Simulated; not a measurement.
# The cost of calculations on TeOF2

TeOF2 has 4 atoms, and is taken here as neutral and with spin multiplicity 3, which need not be its ground state. A run at the PBE0-D4/def2-TZVP level (143 basis functions) finished in 4.8 s, on 4 threads of an Arm Neoverse V2. Every run below took under ten seconds.

Neighbour distances: Te–F 1.88 Å, Te–O 1.75 Å. Single points, computed with an electronic-structure code. Settings: def2-TZVP (143 functions); unrestricted; no search from other starts; core potential. Hardware for each run: 4 threads of an Arm Neoverse V2.
- PBE-D4 (started from an earlier run): 2.1 s; energy −542.65134 hartree
- r²SCAN-D4 (started from an earlier run): 8.5 s; energy −542.90000 hartree
- PBE0-D4: 4.8 s; energy −542.64640 hartree

No ratio to PBE-D4 is drawn for r²SCAN-D4 or PBE0-D4, because of different settings or a start from an earlier run.

The PBE0-D4 run was launched with `dft run in.yaml --threads 4 --pin off --events-out ev --progress --plain --max-ram 3916MiB`.

Times are wall-clock times, each measured once on a shared host, where other jobs can slow it. The program was a development build of December 2026, and later builds may differ in speed. Results belong to these settings; their convergence is not shown here.
